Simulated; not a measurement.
# The cost of calculations on BeZn32O32

The system is a supercell of composition BeZn32O32 with a charge of +2 per cell. A run at the HSE06 level (65 atoms, 1×1×1 shifted k mesh) finished in 24 s, on one NVIDIA GB300 GPU and 8 threads of an Arm Neoverse V2. Every run below took under a minute.

Cell: 65 atoms, edges of 9.097 Å, angles of 90°, 11.58 Å³ per atom. Single point with forces, populations and analysis of states, run with an electronic-structure code. Settings: plane waves to 420 eV with PAW; a 1×1×1 shifted k mesh; no spin polarisation; symmetry off. HSE06 took 24 s on one NVIDIA GB300 GPU and 8 threads of an Arm Neoverse V2. Result: gap 3.54 eV, largest force 0.206 eV/Å.

Starting cell: 65 atoms, edges of 9.097 Å, angles of 90°, 11.58 Å³ per atom. Its atoms' positions may differ from those above. Relaxation of the atoms, run with an electronic-structure code. Further output: populations. Settings: plane waves to 420 eV with PAW; a 1×1×1 shifted k mesh; no spin polarisation; symmetry off. PBEsol took 5.3 s on one NVIDIA GB300 GPU and 8 threads of an Arm Neoverse V2. Result: gap 1.81 eV.

The HSE06 run was launched with `dft run in.yaml --threads 8 --pin off --max-ram 118750MiB --runs-dir r --events-out ev --progress --plain --backend cuda --devices 0,`.

Each time is the wall time of a single run on a host shared with other jobs, which makes it rough. Other jobs may have used the GPU too. The times of the program are those of a development build of December 2026. Gaps lie between the cell's highest filled and lowest empty level on the k mesh. Results belong to these settings; their convergence is not shown here.
